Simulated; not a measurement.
# C2H7ClSi2 at 3 levels of theory: results, times and hardware

C2H7ClSi2 has 12 atoms, and is taken here with a charge of +1 and with spin multiplicity 2. A run at the B2GP-PLYP/aug-cc-pVTZ level (403 basis functions) needed 2.0 min, on 4 threads of an Arm Neoverse V2. Every run below took under five minutes.

Neighbour distances include: Si–Cl 2.06 Å, Si–C 1.85 to 1.87 Å, C–C 1.34 Å, Si–H 1.48 to 1.49 Å. Single points, computed with an electronic-structure code. Each run used 4 threads of an Arm Neoverse V2.
- PBE-D4 (def2-TZVP, 215 functions; restricted open-shell; also forces): 26 s; energy −1118.73317 hartree
- B2GP-PLYP (aug-cc-pVTZ, 403 functions; 17 frozen orbitals; unrestricted): 2.0 min; energy −1118.73377 hartree
- MP2 (6-31G, 71 functions; 17 frozen orbitals; unrestricted; also forces): 2.5 s; energy −1116.93560 hartree, correlation energy −0.28404 hartree

No ratio to PBE-D4/def2-TZVP is drawn for B2GP-PLYP/aug-cc-pVTZ or MP2/6-31G, since the runs differ in settings.

The B2GP-PLYP/aug-cc-pVTZ run was launched with `dft run in.yaml --threads 4 --pin off --events-out ev --progress --plain --max-ram 10444MiB`.

Times are wall-clock times, each measured once on a shared host, where other jobs can slow it. The program was a development build of December 2026, and later builds may differ in speed. Unless noted, its times include a search for a lower state from other starts. Results belong to these settings; their convergence is not shown here.
